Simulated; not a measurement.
# Timings for CH4GaN: LDA, CCSD(T) and more

CH4GaN has 7 atoms, and is taken here as neutral and with spin multiplicity 1. A run at the CCSD(T)/def2-TZVPP level (166 basis functions) took 32 s, on 2 threads of an AMD EPYC 7B13 (Zen 3). Every run below took under a minute.

Neighbour distances: Ga–N 1.87 Å, C–N 1.45 Å, N–H 1.01 Å, C–H 1.10 Å. Single points, computed with an electronic-structure code. Hardware for each run: 2 threads of an AMD EPYC 7B13 (Zen 3).

| Method | Basis | Energy (hartree) | Correlation energy (hartree) | HOMO–LUMO gap (eV) | Dipole (D) | Wall time | Notes |
| --- | --- | --- | --- | --- | --- | --- | --- |
| LDA | def2-TZVPP (166 functions) | −2016.29954 | – | 3.13 | – | 0.85 s |  |
| BLYP-D4 | def2-TZVPP (166 functions) | −2020.20857 | – | 3.13 | – | 1.4 s |  |
| B97M-V | def2-TZVPP (166 functions) | −2019.77691 | – | 3.50 | – | 6.5 s |  |
| r²SCAN-D4 | def2-TZVPP (166 functions) | −2020.08921 | – | 3.63 | 1.11 | 3.2 s | also forces |
| HSE06-D4 | def2-TZVPP (166 functions) | −2019.78856 | – | 4.41 | – | 2.6 s |  |
| LC-ωPBE | def2-TZVPP (166 functions) | −2019.83905 | – | 9.70 | – | 1.9 s |  |
| PBE0-D4 | def2-TZVPP (166 functions) | −2019.79467 | – | 5.17 | – | 1.9 s |  |
| PBE-QIDH | def2-TZVPP (166 functions) | −2019.43496 | – | – | – | 3.4 s | 11 frozen orbitals |
| MP2 | def2-QZVPP (323 functions) | −2018.84956 | −0.86965 | – | – | 20 s | 11 frozen orbitals |
| RPA@PBE | def2-TZVPP (166 functions) | −2018.84323 | −0.95522 | – | – | 4.1 s | 11 frozen orbitals |
| CCSD(T) | def2-TZVPP (166 functions) | −2018.57337 | −0.63836 | – | – | 32 s | 11 frozen orbitals |

At the same numerical settings on the same kind of machine, PBE-QIDH/def2-TZVPP took about 2.5 times as long as BLYP-D4/def2-TZVPP, RPA@PBE/def2-TZVPP about 3.0 times and CCSD(T)/def2-TZVPP about 24 times. No ratio to BLYP-D4/def2-TZVPP is drawn for r²SCAN-D4/def2-TZVPP or MP2/def2-QZVPP, since the runs differ in settings.

The CCSD(T)/def2-TZVPP run was launched with `dft run in.yaml --threads 2 --pin off --events-out ev --progress --plain --max-ram 4352MiB`.

Times are wall-clock times, each measured once on a shared host, where other jobs can slow it. The program was a development build of December 2026, and later builds may differ in speed. Unless noted, its times include a search for a lower state from other starts. Results belong to these settings; their convergence is not shown here.
